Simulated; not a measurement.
# The cost of calculations on Ga16As13N3

The system is a periodic cell of composition Ga16As13N3. A run at the HSE06 level (64 atoms, 1×1×1 k mesh) needed 33 s, on one NVIDIA GB200 GPU and 8 threads of an Arm Neoverse V2. Every run below took under a minute.

Cell: 64 atoms, space group P1, edges of 10.872 Å, angles of 90°, 20.08 Å³ per atom. Single points with forces, populations and analysis of states, run with an electronic-structure code. Settings: a 1×1×1 k mesh; no spin polarisation. Each one ran with one NVIDIA GB200 GPU and 8 threads of an Arm Neoverse V2.

| Method | Basis | Gap (eV) | Largest force (eV/Å) | Wall time |
| --- | --- | --- | --- | --- |
| r²SCAN | PAW, 500 eV | 0.02 | 0.158 | 4.5 s |
| HSE06 | PAW, 420 eV | 0.42 | 0.129 | 33 s |

No ratio is drawn from the two times, since the runs differ in settings.

The HSE06 run was launched with `dft run in.yaml --threads 8 --pin off --max-ram 118750MiB --runs-dir r --events-out ev --progress --plain --backend cuda --devices 0, --max-vram 170GiB`.

Each time is the wall time of a single run on a shared host, where other jobs can slow it. Other jobs may have used the GPU too. The times of the program are those of a development build of December 2026. Gaps are read on the k mesh, which can miss the band edges. The results hold for the settings shown, and need not be converged.
